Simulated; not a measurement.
The cost of calculations on C4H5BrO2

C4H5BrO2 (SMILES CC(Br)=CC(=O)O) has 12 atoms, and is taken here as neutral and with spin multiplicity 1. A run at the CCSD(T)/def2-SVP level (141 basis functions) took 31 s, on 4 threads of an Arm Neoverse V2. Every run below took under a minute.

Neighbour distances include: C–Br 1.90 Å, C–O 1.22 to 1.36 Å, C–C 1.36 to 1.50 Å, O–H 0.98 Å. Single points, run with an electronic-structure code. Each run used 4 threads of an Arm Neoverse V2.

Method   Basis                       Energy (hartree)  Correlation energy (hartree)  Wall time  Notes
MP2      def2-TZVPP (304 functions)  −2878.03132       −1.39193                      7.5 s      15 frozen orbitals
CCSD(T)  def2-SVP (141 functions)    −2877.17396       −1.20552                      31 s       15 frozen orbitals

No cost ratio is given, since the runs differ in settings.

Another geometry was used too. Neighbour distances include: C–Br 1.89 Å, C–O 1.21 to 1.34 Å, C–C 1.33 to 1.49 Å, O–H 0.97 Å. Single point, computed with an electronic-structure code. Settings: def2-SVP (141 functions); no search from other starts. r²SCAN-D4 took 1.6 s on 4 threads of an Arm Neoverse V2. Result: energy −2879.32645 hartree.

The CCSD(T)/def2-SVP run was launched with:
    dft run input.yaml --threads 4 --pin off --max-ram 7830MiB --events-out events.jsonl --progress --plain --runs-dir runs

Times are wall-clock times, each measured once on a shared host, where other jobs can slow it. The program was a development build of December 2026, and later builds may differ in speed. Unless noted, its times include a search for a lower state from other starts. The results hold for the settings shown, and need not be converged.
